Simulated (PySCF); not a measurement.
# BeH4O at 2 levels of theory: results, times and hardware

BeH4O has 6 atoms, and is taken here as neutral and with spin multiplicity 1. An NMR calculation at the PBE0/pcSseg-2 level (113 basis functions) finished in 3.4 s in PySCF, on 1 thread of an AMD EPYC 9R45 (Zen 5). Every run below took under ten seconds.

Neighbour distances: Be–O 1.67 Å, O–H 0.96 Å, Be–H 1.36 to 1.37 Å. NMR calculation with field gradients, run with PySCF 2.14.0 (with in-house routines). Settings: pcSseg-2 (113 functions); density fitting. PBE0 took 3.4 s on 1 thread of an AMD EPYC 9R45 (Zen 5). Result: mean H shielding 27.49 ppm, HOMO–LUMO gap 6.43 eV.

Another geometry was used too. Neighbour distances: Be–O 1.67 Å, O–H 0.96 Å, Be–H 1.37 Å. TDDFT calculation with polarisability, run with PySCF 2.14.0 (with in-house routines). Settings: def2-TZVPD (98 functions); density fitting. CAM-B3LYP (6 singlets and 2 triplets) took 5.6 s on 1 thread of an Intel Xeon. Result: lowest singlet excitation 5.52 eV, HOMO–LUMO gap 8.21 eV.

Times are wall-clock times, each measured once on a shared host, where other jobs can slow it. The results hold for the settings shown, and need not be converged.
